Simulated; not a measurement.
# The cost of calculations on C3H11N3OW

C3H11N3OW has 19 atoms, and is taken here as neutral and with spin multiplicity 1. A run at the CCSD(T)/def2-TZVPP level (427 basis functions) finished in 2.0 min, on one NVIDIA H100 GPU and 4 threads of an AMD EPYC 7R13 (Zen 3). Every run below took under five minutes.

Neighbour distances include: W–O 1.72 Å, W–N 1.76 to 1.96 Å, W–C 2.94 Å, C–N 1.42 to 1.45 Å. Single points, computed with an electronic-structure code. Settings: core potential. Each run used one NVIDIA H100 GPU and 4 threads of an AMD EPYC 7R13 (Zen 3).

| Method | Basis | Energy (hartree) | Correlation energy (hartree) | HOMO–LUMO gap (eV) | Dipole (D) | Wall time | Notes |
| --- | --- | --- | --- | --- | --- | --- | --- |
| LDA | def2-TZVPP (427 functions) | −424.71760 | – | 3.96 | – | 4.3 s |  |
| revPBE-D4 | def2-TZVPP (427 functions) | −427.83344 | – | 4.01 | – | 3.6 s |  |
| B97M-V | def2-TZVPP (427 functions) | −427.76301 | – | 4.54 | – | 5.5 s |  |
| r²SCAN-D4 | def2-TZVPP (427 functions) | −427.65926 | – | 4.38 | 2.88 | 6.0 s | also forces |
| CAM-B3LYP-D4 | def2-TZVPP (427 functions) | −427.60143 | – | 8.53 | – | 4.4 s |  |
| HSE06-D4 | def2-TZVPP (427 functions) | −427.37107 | – | 5.33 | – | 5.5 s |  |
| PBE0-D4 | def2-TZVPP (427 functions) | −427.39134 | – | 6.10 | – | 4.5 s |  |
| PBE-QIDH | def2-TZVPP (427 functions) | −427.23323 | – | – | – | 9.5 s | 7 frozen orbitals |
| MP2 | def2-QZVPP (810 functions) | −426.94613 | −2.08463 | – | – | 13 s | 7 frozen orbitals |
| RPA@PBE | def2-TZVPP (427 functions) | −427.64938 | −2.91819 | – | – | 7.5 s | 7 frozen orbitals |
| CCSD(T) | def2-TZVPP (427 functions) | −426.85253 | −2.00899 | – | – | 2.0 min | 7 frozen orbitals |

No ratio to LDA/def2-TZVPP is drawn for the higher levels, because of different settings or a GPU on a shared host.

The CCSD(T)/def2-TZVPP run was launched with `dft run in.yaml --threads 4 --pin off --events-out ev --progress --plain --max-ram 66560MiB --backend cuda --devices 0, --max-vram 37GiB`.

Each time is the wall time of a single run on a host shared with other jobs, which makes it rough. Other jobs may have used the GPU too. The program was a development build of December 2026, and later builds may differ in speed. Unless noted, its times include a search for a lower state from other starts. The results hold for the settings shown, and need not be converged.
